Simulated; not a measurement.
# How long does CCSD(T) take for C2H3OS?

C2H3OS has 7 atoms, and is taken here with a charge of +1 and with spin multiplicity 1. A run at the CCSD(T)/def2-TZVPP level (177 basis functions) finished in 52 s, on 2 threads of an Intel Xeon Platinum 8175M (Skylake). Every run below took under a minute.

Neighbour distances include: S–O 1.60 Å, C–S 1.56 Å, C–C 1.29 Å, O–H 0.97 Å. Single points, run with an electronic-structure code. Settings: def2-TZVPP (177 functions). Hardware for each run: 2 threads of an Intel Xeon Platinum 8175M (Skylake).

| Method | Energy (hartree) | Correlation energy (hartree) | HOMO–LUMO gap (eV) | Wall time | Notes |
| --- | --- | --- | --- | --- | --- |
| PBE-D4 | −550.80288 | – | – | 2.6 s |  |
| r²SCAN-D4 | −551.03302 | – | – | 5.5 s |  |
| B3LYP-D4 | −551.16627 | – | – | 4.0 s |  |
| PBE0-D4 | −550.82779 | – | 6.23 | 4.2 s |  |
| ωB97M-V | −551.06282 | – | – | 9.5 s |  |
| CCSD(T) | −550.36288 | −0.76577 | – | 52 s | 8 frozen orbitals |

With matching settings and hardware, r²SCAN-D4 took about 2.2 times as long as PBE-D4, ωB97M-V about 3.7 times and CCSD(T) about 20 times.

The CCSD(T) run was launched with `dft run in.yaml --threads 2 --pin off --events-out ev --progress --plain --max-ram 4352MiB`.

Each time is the wall time of a single run on a shared host, where other jobs can slow it. The program was a development build of December 2026, and later builds may differ in speed. Unless noted, its times include a search for a lower state from other starts. Results belong to these settings; their convergence is not shown here.
